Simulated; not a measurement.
CF4Si at 3 levels of theory: results, times and hardware

CF4Si (SMILES FC(F)=[Si](F)F) has 6 atoms, and is taken here as neutral and with spin multiplicity 1. A run at the CCSD(T)/def2-SVP level (88 basis functions) needed 25 s, on 1 thread of an AMD EPYC (Zen 3). Every run below took under a minute.

Neighbour distances: Si–F 1.62 Å, Si–C 1.91 Å, C–F 1.32 Å. Single points, computed with an electronic-structure code. Hardware for each run: 1 thread of an AMD EPYC (Zen 3).

Method   Basis                       Energy (hartree)  Correlation energy (hartree)  Wall time  Notes
MP2      def2-TZVPP (197 functions)  −726.03163        −1.25676                      28 s       10 frozen orbitals
CCSD(T)  def2-SVP (88 functions)     −725.10536        −1.00176                      25 s       10 frozen orbitals

No cost ratio is given, since the runs differ in settings.

Another geometry was used too. Neighbour distances: Si–F 1.58 to 1.59 Å, Si–C 1.80 Å, C–F 1.35 Å. Single point, computed with an electronic-structure code. Settings: def2-SVP (88 functions); no search from other starts. r²SCAN-D4 took 4.8 s on 1 thread of an AMD EPYC (Zen 3). Result: energy −726.33741 hartree, HOMO–LUMO gap 2.61 eV.

The CCSD(T)/def2-SVP run was launched with:
    dft run input.yaml --threads 1 --pin off --max-ram 2610MiB --events-out events.jsonl --progress --plain --runs-dir runs

Times are wall-clock times, each measured once on a host shared with other jobs, which makes it rough. The program was a development build of December 2026, and later builds may differ in speed. Unless noted, its times include a search for a lower state from other starts. The results hold for the settings shown, and need not be converged.
